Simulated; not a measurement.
# AgGeH4SO: results and run times by method

AgGeH4SO (SMILES [OH2+][GeH2][S][Ag]) has 8 atoms, and is taken here with a charge of +1 and with spin multiplicity 1. A run at the CCSD(T)/def2-SVP level (115 basis functions) took 23 s, on 2 threads of an Arm Neoverse V2.

Neighbour distances include: Ag–S 2.42 Å, Ge–S 2.14 Å, Ge–O 2.08 Å, Ge–H 1.53 Å. Single points, computed with an electronic-structure code. Settings: core potential. Each run used 2 threads of an Arm Neoverse V2.

| Method | Basis | Energy (hartree) | Correlation energy (hartree) | Wall time | Notes |
| --- | --- | --- | --- | --- | --- |
| MP2 | def2-TZVPP (233 functions) | −2697.43188 | −1.32683 | 6.0 s | 15 frozen orbitals |
| CCSD(T) | def2-SVP (115 functions) | −2696.47900 | −0.90467 | 23 s | 15 frozen orbitals |

No ratio is drawn from the two times, since the runs differ in settings.

Another geometry was used too. Neighbour distances include: Ag–S 2.40 Å, Ge–S 2.14 Å, Ge–O 2.16 Å, Ge–H 1.52 Å. Single point, run with an electronic-structure code. Settings: def2-SVP (115 functions); no search from other starts; core potential. r²SCAN-D4 took 2.5 s on 2 threads of an Arm Neoverse V2. Result: energy −2699.11788 hartree.

The CCSD(T)/def2-SVP run was launched with `dft run input.yaml --threads 2 --pin off --max-ram 4350MiB --events-out events.jsonl --progress --plain --runs-dir runs`.

Each time is the wall time of a single run on a shared host, where other jobs can slow it. The times of the program are those of a development build of December 2026. Unless noted, its times include a search for a lower state from other starts. Results belong to these settings; their convergence is not shown here.
